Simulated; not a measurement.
# CdZnTe2: results and run times by method

The system is a crystal of composition CdZnTe2. A run at the r²SCAN level (8 atoms, 6×4×4 k mesh) took 25 s, on 4 threads of an Arm Neoverse V1.

Cell: 8 atoms, space group Pmmn, edges of 4.127, 5.949 and 8.420 Å, angles of 90°, 25.84 Å³ per atom. Single points with forces, stress, bands on a path and fields on a grid, computed with an electronic-structure code. Settings: a 6×4×4 k mesh; no spin polarisation. Each run used 4 threads of an Arm Neoverse V1.
- PBE (plane waves to 420 eV with PAW): 24 s; no gap, pressure 1.1 GPa, largest force 0.036 eV/Å
- r²SCAN (plane waves to 500 eV with PAW): 25 s; no gap, pressure 0.0 GPa, largest force 0.003 eV/Å

No ratio is drawn from the two times, since the runs differ in settings.

Starting cell: 8 atoms, space group Pmmn, edges of 4.158, 5.986 and 8.485 Å, angles of 90°, 26.40 Å³ per atom. Relaxation of cell and atoms, computed with an electronic-structure code. Settings: plane waves to 500 eV with PAW; a 6×4×4 k mesh; no spin polarisation. r²SCAN took 78 s on 4 threads of an Arm Neoverse V1. Result: relaxed volume 25.84 Å³/atom, no gap.

The r²SCAN (single point) run was launched with `dft run input.yaml --threads 4 --pin off --max-ram 5529MiB --backend cpu --events-out ev --progress --plain --runs-dir out`.

Each time is the wall time of a single run on a shared host, where other jobs can slow it. The program was a development build of December 2026, and later builds may differ in speed. The results hold for the settings shown, and need not be converged.
